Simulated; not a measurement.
What PBE and CCSD(T) cost for Si2H3ClF

Si2H3ClF has 7 atoms, and is taken here with a charge of +1 and with spin multiplicity 1. A run at the CCSD(T)/def2-TZVPP level (199 basis functions) needed 64 s, on 2 threads of an Arm Neoverse V1. Every run below took under five minutes.

Neighbour distances: Si–Cl 2.20 to 2.28 Å, Si–Si 2.36 Å, Si–H 1.48 Å, F–H 0.93 Å. No bond of normal length joins HF and Si2H2Cl, which come within 2.19 Å. Single points, computed with an electronic-structure code. Settings: def2-TZVPP (199 functions). Each one ran with 2 threads of an Arm Neoverse V1.

Method     Energy (hartree)  Correlation energy (hartree)  HOMO–LUMO gap (eV)  Wall time  Notes
PBE-D4     −1140.05783       –                             –                   2.3 s
r²SCAN-D4  −1140.50035       –                             –                   5.5 s
B3LYP-D4   −1140.69447       –                             –                   3.3 s
PBE0-D4    −1140.14283       –                             4.80                3.9 s
ωB97M-V    −1140.54182       –                             –                   12 s
CCSD(T)    −1139.09458       −0.73445                      –                   64 s       16 frozen orbitals

At the same numerical settings on the same kind of machine, r²SCAN-D4 took about 2.4 times as long as PBE-D4, ωB97M-V about 5.1 times and CCSD(T) about 28 times.

The CCSD(T) run was launched with:
    dft run in.yaml --threads 2 --pin off --events-out ev --progress --plain --max-ram 4352MiB

Each time is the wall time of a single run on a host shared with other jobs, which makes it rough. The times of the program are those of a development build of December 2026. Unless noted, its times include a search for a lower state from other starts. Results belong to these settings; their convergence is not shown here.
